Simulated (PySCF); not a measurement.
# How long does B3LYP take for ReH6O6?

ReH6O6 has 13 atoms, and is taken here with a charge of +1 and with spin multiplicity 1. A run at the B3LYP level (146 basis functions) took 7.8 s in PySCF, on 4 threads of an Arm Neoverse V1, building on an earlier run. Every run below took under ten seconds.

Neighbour distances: Re–O 1.86 to 1.91 Å, O–H 0.98 Å. Single points with forces, computed with PySCF 2.14.0. Settings: Re def2-SVP with ECP60, O def2-SVP, H def2-SVP (146 functions); density fitting; started from an earlier run. Each one ran with 4 threads of an Arm Neoverse V1.

| Method | Energy (hartree) | HOMO–LUMO gap (eV) | Wall time |
| --- | --- | --- | --- |
| BLYP | −532.66884 | 2.87 | 7.9 s |
| BP86 | −532.88938 | 2.90 | 7.9 s |
| B3LYP | −532.72477 | 4.51 | 7.8 s |
| PBE0 | −532.20407 | 4.96 | 7.4 s |

No ratio to BLYP is drawn for B3LYP or PBE0, because of a start from an earlier run.

The B3LYP run was launched with `OMP_NUM_THREADS=4 python run.py`.

Times are wall-clock times, each measured once on a shared host, where other jobs can slow it. Results belong to these settings; their convergence is not shown here.
